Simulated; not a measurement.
LiAlSi2H3: results and run times by method

LiAlSi2H3 has 7 atoms, and is taken here with a charge of −1 and with spin multiplicity 3, which need not be its ground state. A run at the PBE0/def2-TZVPD level (173 basis functions) finished in 34 s, on 2 threads of an Arm Neoverse V1. Every run below took under a minute.

Neighbour distances include: Si–Si 2.13 Å, Al–Si 2.50 Å, Li–Si 2.49 to 2.69 Å, Li–Al 2.75 Å. Single point, run with an electronic-structure code. Settings: def2-TZVPD (173 functions); unrestricted. PBE0 took 34 s on 2 threads of an Arm Neoverse V1. Result: energy −830.35846 hartree.

Neighbour distances include: Si–Si 2.13 Å, Al–Si 2.50 Å, Li–Si 2.49 to 2.69 Å, Li–Al 2.75 Å. Single point, computed with an electronic-structure code. Settings: def2-SVPD (108 functions); unrestricted; no search from other starts. r²SCAN-D4 took 7.8 s on 2 threads of an Arm Neoverse V1. Result: energy −830.37276 hartree.

The PBE0/def2-TZVPD run was launched with:
    dft run input.yaml --threads 2 --pin off --max-ram 4350MiB --events-out events.jsonl --progress --plain --runs-dir runs

Each time is the wall time of a single run on a shared host, where other jobs can slow it. The times of the program are those of a development build of December 2026. Unless noted, its times include a search for a lower state from other starts. Results belong to these settings; their convergence is not shown here.
